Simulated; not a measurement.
How long does PBE0 take for TiH2OClF3?

TiH2OClF3 has 8 atoms, and is taken here as neutral and with spin multiplicity 1. A geometry optimisation at the PBE0/def2-SVP level (115 basis functions) needed 29 s, on 4 threads of an Arm Neoverse V1.

Neighbour distances at the start include: Ti–Cl 2.18 Å, Ti–F 1.72 Å, Ti–O 1.86 Å, F–H 0.92 Å. No bond of normal length joins TiHOClF2 and HF, which come within 2.20 Å. Geometry optimisation, run with an electronic-structure code. Settings: def2-SVP (115 functions). PBE0 took 29 s on 4 threads of an Arm Neoverse V1. Result: energy −1684.63161 hartree, dipole 3.44 D.

Neighbour distances at the start include: Ti–Cl 2.34 Å, Ti–F 1.74 Å, Ti–O 1.76 Å, F–H 0.93 Å. No bond of normal length joins TiHOClF2 and HF, which come within 2.56 Å. Geometry optimisation, run with an electronic-structure code. Settings: def2-SVP (115 functions). PBE took 72 s on 4 threads of an AMD EPYC 7571. Result: energy −1684.60125 hartree, dipole 1.87 D.

The PBE0 run was launched with:
    dft run input.yaml --threads 4 --pin off --max-ram 5120MiB --backend cpu --events-out ev --progress --plain --runs-dir out

Times are wall-clock times, each measured once on a host shared with other jobs, which makes it rough. The times of the program are those of a development build of December 2026. Unless noted, its times include a search for a lower state from other starts. The results hold for the settings shown, and need not be converged.
